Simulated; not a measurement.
# Timings for C5H3NO3: r²SCAN, CCSD(T) and more

C5H3NO3 (SMILES O=Cc1cnc(C=O)o1) has 12 atoms, and is taken here as neutral and with spin multiplicity 1. A run at the CCSD(T)/def2-SVP level (141 basis functions) finished in 1.9 min, on 2 threads of an Intel Xeon at 2.5 GHz (Skylake/Cascade Lake).

Neighbour distances: C–O 1.21 to 1.36 Å, C–N 1.31 to 1.37 Å, C–C 1.38 to 1.48 Å, C–H 1.09 to 1.12 Å. Single points, computed with an electronic-structure code. Each one ran with 2 threads of an Intel Xeon at 2.5 GHz (Skylake/Cascade Lake).
- MP2 (def2-TZVPP, 321 functions; 9 frozen orbitals): 50 s; energy −471.91184 hartree, correlation energy −1.64804 hartree
- CCSD(T) (def2-SVP, 141 functions; 9 frozen orbitals): 1.9 min; energy −471.12641 hartree, correlation energy −1.41332 hartree

No ratio is drawn from the two times, since the runs differ in settings.

Another geometry was used too. Neighbour distances: C–O 1.20 to 1.35 Å, C–N 1.31 to 1.34 Å, C–C 1.39 to 1.47 Å, C–H 1.07 to 1.10 Å. Single point, run with an electronic-structure code. Settings: def2-SVP (141 functions); no search from other starts. r²SCAN-D4 took 5.4 s on 2 threads of an Intel Xeon at 2.5 GHz (Skylake/Cascade Lake). Result: energy −472.11908 hartree, HOMO–LUMO gap 2.87 eV.

The CCSD(T)/def2-SVP run was launched with `dft run input.yaml --threads 2 --pin off --max-ram 5220MiB --events-out events.jsonl --progress --plain --runs-dir runs`.

Each time is the wall time of a single run on a host shared with other jobs, which makes it rough. The times of the program are those of a development build of December 2026. Unless noted, its times include a search for a lower state from other starts. Results belong to these settings; their convergence is not shown here.
